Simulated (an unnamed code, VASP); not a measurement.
# How long does r²SCAN take for BeGeSb2?

The system is a crystal of composition BeGeSb2. A relaxation of cell and atoms at the r²SCAN+rVV10 level (4 atoms, 8×8×8 k mesh) needed 61 s in the unnamed code, on 2 threads of an AMD EPYC 7R13 (Zen 3).

Starting cell: 4 atoms, space group R-3m, edges of 6.887 Å, angles of 32.1°, 20.54 Å³ per atom. Relaxation of cell and atoms, run with the unnamed code. Settings: plane waves to 500 eV with PAW; an 8×8×8 k mesh; no spin polarisation. r²SCAN+rVV10 took 61 s on 2 threads of an AMD EPYC 7R13 (Zen 3). Result: relaxed volume 20.88 Å³/atom, no gap.

The cell is the same as at the start above. Single point with forces, stress and fields on a grid, run with VASP 6.6.1. Settings: plane waves to 600 eV with PAW (Be, Ge_d, Sb); a 6×6×6 k mesh; no spin polarisation; PBEsol. Result: no gap, pressure 0.2 GPa, largest force 0.016 eV/Å.

The r²SCAN+rVV10 run was launched with `dft run input.yaml --threads 2 --pin off --max-ram 29491MiB --backend cpu --events-out ev --progress --plain --runs-dir out`.

Each time is the wall time of a single run on a host shared with other jobs, which makes it rough. The unnamed code was a development build of December 2026, and later builds may differ in speed. Results belong to these settings; their convergence is not shown here.
